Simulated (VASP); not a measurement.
# What PBE and r²SCAN cost for Al4N4F

The system is a slab of composition Al4N4F. A run at the r²SCAN level (9 atoms, 9×6×1 k mesh) finished in 1.7 h in VASP, with 1 MPI rank on an Intel Xeon Platinum 8481C (Sapphire Rapids).

Cell: 9 atoms, edges of 3.130, 5.017 and 19.062 Å, angles of 90°. Single points with forces, stress and populations, computed with VASP 6.6.1. Settings: a 9×6×1 k mesh; spin-polarised.
- PBE (plane waves to 520 eV with PAW (Al, F, N)): 12 min with 1 MPI rank on an Intel Xeon; no gap, largest force 3.012 eV/Å, net moment 1.00 μB
- r²SCAN (plane waves to 580 eV with PAW (Al, F, N)): 1.7 h with 1 MPI rank on an Intel Xeon Platinum 8481C (Sapphire Rapids); gap 0.13 eV, largest force 3.727 eV/Å, net moment 1.00 μB

No ratio is drawn from the two times, since the runs differ in hardware and settings. The forces show that the atoms are well away from equilibrium. The time of r²SCAN includes a first step with PBE, which took 29 min. A busy host probably lengthened the run of r²SCAN.

Each step of the r²SCAN run was launched with `mpirun -np 1 vasp_std > vasp.out`.

Times are wall-clock times, each measured once on a shared host, where other jobs can slow it. Gaps lie between the cell's highest filled and lowest empty level on the k mesh. The results hold for the settings shown, and need not be converged.
